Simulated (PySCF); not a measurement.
What BHandHLYP and PBE0 cost for C2H8N3PSi

C2H8N3PSi (SMILES C=N[Si](N)(P)N=C) has 15 atoms, and is taken here as neutral and with spin multiplicity 1. An NMR calculation at the PBE0/pcSseg-1 level (173 basis functions) needed 34 s in PySCF, on 1 thread of an Arm Neoverse V1. Every run below took under a minute.

Neighbour distances include: Si–P 2.27 Å, Si–N 1.73 to 1.75 Å, C–N 1.25 Å, P–H 1.38 to 1.39 Å. NMR calculation with field gradients and fields on a grid, computed with PySCF 2.14.0 (with in-house routines). Settings: pcSseg-1 (173 functions); density fitting. PBE0 took 34 s on 1 thread of an Arm Neoverse V1. Result: mean C shielding 15.0 ppm, mean H shielding 26.97 ppm, HOMO–LUMO gap 5.53 eV.

Another geometry was used too. Neighbour distances include: Si–P 2.26 Å, Si–N 1.72 to 1.74 Å, C–N 1.25 Å, P–H 1.38 Å. NMR calculation, run with PySCF 2.14.0 (with in-house routines). Settings: pcSseg-1 (173 functions); density fitting. BHandHLYP took 19 s on 1 thread of an Arm Neoverse V1. Result: mean C shielding 15.0 ppm, mean H shielding 27.23 ppm, HOMO–LUMO gap 8.32 eV.

Times are wall-clock times, each measured once on a shared host, where other jobs can slow it. Results belong to these settings; their convergence is not shown here.
